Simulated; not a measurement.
# Timings for VHF3: PBE, PBE0 and more

VHF3 has 5 atoms, and is taken here with a charge of +1 and with spin multiplicity 3, which need not be its ground state. A run at the PBE0-D4/def2-TZVP level (144 basis functions) needed 4.7 s, on 4 threads of an Arm Neoverse V2. Every run below took under ten seconds.

Neighbour distances: V–F 1.71 to 1.73 Å, V–H 1.60 Å. Single points, computed with an electronic-structure code. Settings: def2-TZVP (144 functions); unrestricted; no search from other starts. Each one ran with 4 threads of an Arm Neoverse V2.

| Method | Energy (hartree) | Wall time | Notes |
| --- | --- | --- | --- |
| PBE-D4 | −1243.47529 | 1.5 s | started from an earlier run |
| r²SCAN-D4 | −1243.81821 | 3.4 s | started from an earlier run |
| PBE0-D4 | −1243.44109 | 4.7 s |  |

No ratio to PBE-D4 is drawn for r²SCAN-D4 or PBE0-D4, because of different settings or a start from an earlier run.

The PBE0-D4 run was launched with `dft run in.yaml --threads 4 --pin off --events-out ev --progress --plain --max-ram 3916MiB`.

Times are wall-clock times, each measured once on a host shared with other jobs, which makes it rough. The times of the program are those of a development build of December 2026. The results hold for the settings shown, and need not be converged.
